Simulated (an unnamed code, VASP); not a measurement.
# Mo3Pb at 2 levels of theory: results, times and hardware

The system is a crystal of composition Mo3Pb. A relaxation of cell and atoms at the r²SCAN level (4 atoms, 4×4×4 k mesh) needed 8.2 min in VASP, with 1 MPI rank on an Intel Xeon.

Starting cell: 4 atoms, space group Pm-3m, edges of 4.194 Å, angles of 90°, 18.44 Å³ per atom. Relaxation of cell and atoms, computed with VASP 6.6.1. Settings: plane waves to 550 eV with PAW (Mo_sv, Pb_d); a 4×4×4 k mesh; no spin polarisation. r²SCAN took 8.2 min with 1 MPI rank on an Intel Xeon. Result: relaxed volume 17.23 Å³/atom, no gap.

The time of r²SCAN includes a first relaxation with PBE, which took 2.4 min.

Starting cell: 4 atoms, space group Pm-3m, edges of 4.186 Å, angles of 90°, 18.33 Å³ per atom. Relaxation of cell and atoms, run with the unnamed code. Settings: plane waves to 420 eV with PAW; a 4×4×4 k mesh; no spin polarisation; PBE. Result: relaxed volume 17.39 Å³/atom, no gap.

Each step of the r²SCAN run was launched with `mpirun -np 1 vasp_std > vasp.out`.

Each time is the wall time of a single run on a shared host, where other jobs can slow it. Results belong to these settings; their convergence is not shown here.
